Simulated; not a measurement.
# The cost of calculations on Rb2Ge

The system is a crystal of composition Rb2Ge. A run at the r²SCAN level (6 atoms, 4×8×4 k mesh) took 4.4 min, on 1 thread of an Intel Xeon Platinum 8375C (Ice Lake). Every run below took under five minutes.

Cell: 6 atoms, space group P2_1/m, edges of 7.470, 4.255 and 10.087 Å, angles of 90°, 102.5° and 90°, 52.16 Å³ per atom. Single points with forces, stress, bands on a path, DOS, Bader charges, populations and fields on a grid, computed with an electronic-structure code. Settings: a 4×8×4 k mesh; no spin polarisation. Each run used 1 thread of an Intel Xeon Platinum 8375C (Ice Lake).

| Method | Basis | Gap (eV) | Pressure (GPa) | Largest force (eV/Å) | Wall time |
| --- | --- | --- | --- | --- | --- |
| PBE | PAW, 420 eV | none | 0.0 | 0.002 | 2.7 min |
| r²SCAN | PAW, 500 eV | none | −0.4 | 0.148 | 4.4 min |

No ratio is drawn from the two times, since the runs differ in settings.

The r²SCAN run was launched with `dft run input.yaml --threads 1 --pin off --max-ram 2560MiB --backend cpu --events-out ev --progress --plain --runs-dir out`.

Each time is the wall time of a single run on a shared host, where other jobs can slow it. The program was a development build of December 2026, and later builds may differ in speed. Results belong to these settings; their convergence is not shown here.
